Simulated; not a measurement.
Timings for GeSiO: PBE, CCSDT(Q) and more

GeSiO has 3 atoms, and is taken here as neutral and with spin multiplicity 3, which need not be its ground state. A run at the CCSDT(Q)/cc-pVDZ level (59 basis functions) took 7.0 s, on one NVIDIA H100 GPU and 2 threads of an AMD EPYC 7R13 (Zen 3). Every run below took under a minute.

Neighbour distances: Ge–Si 2.31 Å, Ge–O 1.63 Å. Single points, computed with an electronic-structure code. Settings: unrestricted.

Method    Basis                    Energy (hartree)  Correlation energy (hartree)  Wall time  Hardware                                            Notes
PBE       cc-pVDZ (59 functions)   −2441.08527       –                             1.4 s      1 thread, AMD EPYC 7R13 (Zen 3)
r²SCAN    cc-pVDZ (59 functions)   −2441.53913       –                             4.1 s      1 thread, AMD EPYC 7R13 (Zen 3)
HF        cc-pVDZ (59 functions)   −2439.04484       –                             2.2 s      1 thread, AMD EPYC 7R13 (Zen 3)
B3LYP     cc-pVDZ (59 functions)   −2441.66977       –                             2.3 s      1 thread, AMD EPYC 7R13 (Zen 3)
PBE0      cc-pVDZ (59 functions)   −2441.14517       –                             2.0 s      1 thread, AMD EPYC 7R13 (Zen 3)
ωB97M-V   cc-pVDZ (59 functions)   −2441.45342       –                             7.5 s      1 thread, AMD EPYC 7R13 (Zen 3)
B2PLYP    cc-pVDZ (59 functions)   −2441.01156       –                             4.7 s      1 thread, AMD EPYC 7R13 (Zen 3)                     20 frozen orbitals
RPA@PBE   cc-pVDZ (59 functions)   −2439.54854       −0.55302                      3.4 s      1 thread, AMD EPYC 7R13 (Zen 3)                     20 frozen orbitals
CCSD(T)   cc-pVDZ (59 functions)   −2439.41700       −0.37216                      28 s       1 thread, AMD EPYC 7R13 (Zen 3)                     20 frozen orbitals
CCSD(T)   cc-pVTZ (107 functions)  −2439.61123       −0.45348                      35 s       1 × NVIDIA H100 + 2 threads, AMD EPYC 7R13 (Zen 3)  20 frozen orbitals; also forces
CCSDT(Q)  cc-pVDZ (59 functions)   −2439.42171       −0.37687                      7.0 s      1 × NVIDIA H100 + 2 threads, AMD EPYC 7R13 (Zen 3)  20 frozen orbitals

No ratio to PBE/cc-pVDZ is drawn for the higher levels, because of different hardware or settings or searches for a lower state. CCSDT(Q)/cc-pVDZ lies 4.71 millihartree below CCSD(T)/cc-pVDZ.

The CCSDT(Q)/cc-pVDZ run was launched with:
    dft run in.yaml --threads 2 --pin off --events-out ev --progress --plain --max-ram 16896MiB --backend cuda --devices 0, --max-vram 18GiB

Each time is the wall time of a single run on a shared host, where other jobs can slow it. Other jobs may have used the GPU too. The program was a development build of December 2026, and later builds may differ in speed. Unless noted, its times include a search for a lower state from other starts. The results hold for the settings shown, and need not be converged.
